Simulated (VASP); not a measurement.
# The cost of calculations on Ca3V8O24

The system is a supercell of composition Ca3V8O24 with a charge of −2 per cell. A run at the HSE06 level (35 atoms, 1×1×1 k mesh) needed 5.3 min in VASP, on one NVIDIA H100 GPU and 1 MPI rank on an AMD EPYC 7R13 (Zen 3).

Cell: 35 atoms, edges of 8.027, 11.336 and 11.018 Å, angles of 42.1°, 91.6° and 66.9°, 15.07 Å³ per atom. Single point with forces and stress, run with VASP 6.6.1. Settings: plane waves to 520 eV with PAW (Ca_sv, O, V_sv); a 1×1×1 k mesh; no spin polarisation. HSE06 (PRECFOCK = Fast) took 5.3 min on one NVIDIA H100 GPU and 1 MPI rank on an AMD EPYC 7R13 (Zen 3). Result: largest force 0.738 eV/Å.

The forces show that the atoms are well away from equilibrium. The time of HSE06 includes a first step with PBE, which took 47 s.

Cell: 35 atoms, edges of 8.027, 11.336 and 11.018 Å, angles of 42.1°, 91.6° and 66.9°, 15.07 Å³ per atom. Its atoms' positions may differ from those above. Single point with forces and stress, run with VASP 6.6.1. Settings: plane waves to 520 eV with PAW (Ca_sv, O, V_sv); a 2×2×2 shifted k mesh; no spin polarisation. PBEsol took 36 min with 1 MPI rank on an Intel Xeon Platinum 8488C (Sapphire Rapids). Result: largest force 0.446 eV/Å.

Each step of the HSE06 run was launched with `mpirun -np 1 vasp_gam > vasp.out`.

Each time is the wall time of a single run on a host shared with other jobs, which makes it rough. Other jobs may have used the GPU too. The 1×1×1 mesh is coarse, and a denser one would cost more. The results hold for the settings shown, and need not be converged.
